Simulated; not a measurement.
# How long does r²SCAN take for K2FeCuC6N6?

The system is a crystal of composition K2FeCuC6N6. A run at the r²SCAN level (16 atoms, 6×6×6 k mesh) finished in 3.1 min, on 1 thread of an Arm Neoverse V2. Every run below took under five minutes.

Starting cell: 16 atoms, space group Fm-3m, edges of 7.064 Å, angles of 60°, 15.58 Å³ per atom. Relaxation of the atoms, computed with an electronic-structure code. Further output: populations, fields on a grid and field gradients. Settings: plane waves to 420 eV with PAW; a 6×6×6 k mesh; spin-polarised. PBE took 3.4 min on 1 thread of an Arm Neoverse V2. Result: no gap, net moment 1.00 μB.

Cell: 16 atoms, space group Fm-3m, edges of 7.064 Å, angles of 60°, 15.58 Å³ per atom. Single point with forces, stress, populations and field gradients, computed with an electronic-structure code. Settings: plane waves to 500 eV with PAW; a 6×6×6 k mesh; spin-polarised. r²SCAN took 3.1 min on 1 thread of an Arm Neoverse V2. Result: no gap, pressure 4.4 GPa, largest force 0.867 eV/Å, net moment 1.00 μB.

The forces show that the atoms are well away from equilibrium.

The r²SCAN run was launched with `dft run input.yaml --threads 1 --pin off --max-ram 3072MiB --backend cpu --events-out ev --progress --plain --runs-dir out`.

Each time is the wall time of a single run on a host shared with other jobs, which makes it rough. The program was a development build of December 2026, and later builds may differ in speed. With spin, its times can include a search for a lower state. Results belong to these settings; their convergence is not shown here.
